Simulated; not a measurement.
# C5H9ClF2: results and run times by method

C5H9ClF2 (SMILES CC(CF)C(Cl)CF) has 17 atoms, and is taken here as neutral and with spin multiplicity 1. A run at the r²SCAN-D4/def2-SVP level (161 basis functions) took 2.3 s, on 4 threads of an Arm Neoverse V2.

Neighbour distances: C–Cl 1.80 Å, C–F 1.37 to 1.38 Å, C–C 1.52 to 1.53 Å, C–H 1.09 to 1.10 Å. Single points, computed with an electronic-structure code. Each one ran with 4 threads of an Arm Neoverse V2.
- r²SCAN-D4 (def2-SVP, 161 functions; no search from other starts): 2.3 s; energy −855.15416 hartree
- HF (STO-3G, 53 functions): 0.22 s; energy −842.93280 hartree

No cost ratio is given, since the runs differ in settings.

The r²SCAN-D4/def2-SVP run was launched with `dft run input.yaml --threads 4 --pin off --max-ram 7830MiB --events-out events.jsonl --progress --plain --runs-dir runs`.

Each time is the wall time of a single run on a shared host, where other jobs can slow it. The times of the program are those of a development build of December 2026. Unless noted, its times include a search for a lower state from other starts. The results hold for the settings shown, and need not be converged.
